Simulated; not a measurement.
# CH3CuNSe: results and run times by method

CH3CuNSe (SMILES N=C[Se][CuH-]) has 7 atoms, and is taken here with a charge of −1 and with spin multiplicity 1. A run at the CCSD(T)/def2-SVPD level (139 basis functions) needed 53 s, on 2 threads of an Arm Neoverse V2. Every run below took under a minute.

Neighbour distances include: Cu–Se 2.34 Å, C–Se 1.90 Å, C–N 1.28 Å, Cu–H 1.54 Å. Single points, computed with an electronic-structure code. Each one ran with 2 threads of an Arm Neoverse V2.

| Method | Basis | Energy (hartree) | Correlation energy (hartree) | HOMO–LUMO gap (eV) | Wall time | Notes |
| --- | --- | --- | --- | --- | --- | --- |
| PBE0 | def2-TZVPD (206 functions) | −4136.21679 | – | 5.10 | 7.5 s | also forces |
| MP2 | def2-TZVPPD (249 functions) | −4134.46991 | −1.55384 | – | 7.5 s | 16 frozen orbitals |
| CCSD(T) | def2-SVPD (139 functions) | −4133.29705 | −1.00752 | – | 53 s | 16 frozen orbitals |

No ratio to PBE0/def2-TZVPD is drawn for MP2/def2-TZVPPD or CCSD(T)/def2-SVPD, since the runs differ in settings.

Another geometry was used too. Neighbour distances include: Cu–Se 2.44 Å, C–Se 1.90 Å, C–N 1.26 Å, Cu–H 1.48 Å. Single point, computed with an electronic-structure code. Settings: def2-SVPD (139 functions); no search from other starts. r²SCAN-D4 took 2.4 s on 2 threads of an Arm Neoverse V2. Result: energy −4136.15708 hartree.

The CCSD(T)/def2-SVPD run was launched with `dft run input.yaml --threads 2 --pin off --max-ram 4350MiB --events-out events.jsonl --progress --plain --runs-dir runs`.

Each time is the wall time of a single run on a shared host, where other jobs can slow it. The times of the program are those of a development build of December 2026. Unless noted, its times include a search for a lower state from other starts. Results belong to these settings; their convergence is not shown here.
